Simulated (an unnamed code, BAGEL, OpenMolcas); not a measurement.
# SiH2SeF at 5 levels of theory: results, times and hardware

SiH2SeF has 5 atoms, and is taken here with a charge of +1 and with spin multiplicity 1.

Neighbour distances: Si–Se 2.28 Å, Si–F 1.60 Å, Se–H 1.47 Å, Si–H 1.50 Å. Single points, run with BAGEL 1.2.2. Settings: cc-pVDZ (69 functions); density fitting with qzvpp-jkfit. Each run used 1 thread of an Arm Neoverse V1.

| Method | Energy (hartree) | HOMO–LUMO gap (eV) | Wall time |
| --- | --- | --- | --- |
| HF | −2789.07816 | 8.72 | 1.6 s |
| B3LYP | −2791.83566 | 3.01 | 6.3 s |
| PBE0 | −2791.27798 | 3.41 | 6.3 s |

No ratio to HF is drawn for B3LYP or PBE0, because of a very short run.

The geometry is the same as above. Single point, computed with OpenMolcas 26.06. Settings: 6-31G** (79 functions); Cartesian functions; CCSD (15 frozen orbitals). Result: energy −2789.33565 hartree, correlation energy −0.54010 hartree.

Neighbour distances at the start: Si–Se 2.17 Å, Si–F 1.57 Å, Se–H 1.46 Å, Si–H 1.44 Å. Geometry optimisation, run with the unnamed code. Settings: def2-SVP (74 functions); no search from other starts; BLYP. Result: energy −2791.41295 hartree.

The CCSD/6-31G** run was launched with `pymolcas job.input > job.log`.

Each time is the wall time of a single run on a shared host, where other jobs can slow it. The unnamed code was a development build of December 2026. The results hold for the settings shown, and need not be converged.
